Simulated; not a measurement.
# CHFNaO: results and run times by method

CHFNaO (SMILES O[C+](F)[Na]) has 5 atoms, and is taken here with a charge of +1 and with spin multiplicity 1. A run at the r²SCAN-D4/def2-SVP level (62 basis functions) needed 2.9 s, on 1 thread of an Intel Xeon at 2.5 GHz (Skylake/Cascade Lake). Every run below took under ten seconds.

Neighbour distances: Na–C 2.51 Å, C–F 1.33 Å, C–O 1.24 Å, O–H 0.99 Å. Single points, run with an electronic-structure code. Each run used 1 thread of an Intel Xeon at 2.5 GHz (Skylake/Cascade Lake).
- r²SCAN-D4 (def2-SVP, 62 functions; no search from other starts): 2.9 s; energy −375.46644 hartree
- HF (STO-3G, 25 functions): 0.59 s; energy −369.61204 hartree

No ratio is drawn from the two times, since the runs differ in settings.

The r²SCAN-D4/def2-SVP run was launched with `dft run input.yaml --threads 1 --pin off --max-ram 2610MiB --events-out events.jsonl --progress --plain --runs-dir runs`.

Each time is the wall time of a single run on a host shared with other jobs, which makes it rough. The times of the program are those of a development build of December 2026. Unless noted, its times include a search for a lower state from other starts. The results hold for the settings shown, and need not be converged.
